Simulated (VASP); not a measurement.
The cost of calculations on Ti14TaN16

The system is a supercell of composition Ti14TaN16. A run at the r²SCAN level (31 atoms, 3×3×3 k mesh) needed 1.8 h in VASP, with 1 MPI rank on an AMD EPYC (Zen 5).

Cell: 31 atoms, edges of 7.355 Å, angles of 109.5°, 9.88 Å³ per atom. Single points with forces and stress, computed with VASP 6.6.1. Settings: no spin polarisation.

Method  Basis                          k mesh  Gap (eV)  Pressure (GPa)  Largest force (eV/Å)  Wall time  Hardware                      Notes
LDA     PAW (N, Ta_pv, Ti_sv), 520 eV  3×3×3   none      −14.0           0.190                 41 min     1 MPI rank, Intel Xeon
PBE     PAW (N, Ta_pv, Ti_sv), 520 eV  4×4×4   none      0.0             0.385                 73 min     1 MPI rank, AMD EPYC (Zen 5)  also fields on a grid
r²SCAN  PAW (N, Ta_pv, Ti_sv), 580 eV  3×3×3   none      −1.8            0.159                 1.8 h      1 MPI rank, AMD EPYC (Zen 5)  also fields on a grid

No ratio to PBE is drawn for r²SCAN, since the runs differ in settings. The time of r²SCAN includes a first step with PBE, which took 34 min.

Each step of the r²SCAN run was launched with:
    mpirun -np 1 vasp_std > vasp.out

Times are wall-clock times, each measured once on a host shared with other jobs, which makes it rough. Results belong to these settings; their convergence is not shown here.
